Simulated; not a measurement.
CH2FNa at 3 levels of theory: results, times and hardware

CH2FNa has 5 atoms, and is taken here as neutral and with spin multiplicity 1. A run at the CCSD(T)/def2-TZVPP level (122 basis functions) took 16 s, on 1 thread of an Arm Neoverse V2. Every run below took under a minute.

Neighbour distances: Na–F 2.30 Å, Na–C 2.27 Å, C–F 1.49 Å, C–H 1.11 Å. Single points, run with an electronic-structure code. Each run used 1 thread of an Arm Neoverse V2.

Method   Basis                       Energy (hartree)  Correlation energy (hartree)  HOMO–LUMO gap (eV)  Dipole (D)  Wall time  Notes
PBE0     def2-TZVPD (130 functions)  −301.20742        –                             3.26                5.95        2.7 s      also forces
CCSD(T)  def2-TZVPP (122 functions)  −300.96592        −0.64108                      –                   –           16 s       3 frozen orbitals

No ratio is drawn from the two times, since the runs differ in settings.

Another geometry was used too. Neighbour distances: Na–F 2.00 Å, Na–C 2.23 Å, C–F 1.48 Å, C–H 1.10 Å. Single point, run with an electronic-structure code. Settings: def2-SVP (53 functions); no search from other starts. r²SCAN-D4 took 1.7 s on 1 thread of an Arm Neoverse V2. Result: energy −301.12420 hartree.

The CCSD(T)/def2-TZVPP run was launched with:
    dft run input.yaml --threads 1 --pin off --max-ram 2610MiB --events-out events.jsonl --progress --plain --runs-dir runs

Each time is the wall time of a single run on a shared host, where other jobs can slow it. The program was a development build of December 2026, and later builds may differ in speed. Unless noted, its times include a search for a lower state from other starts. Results belong to these settings; their convergence is not shown here.
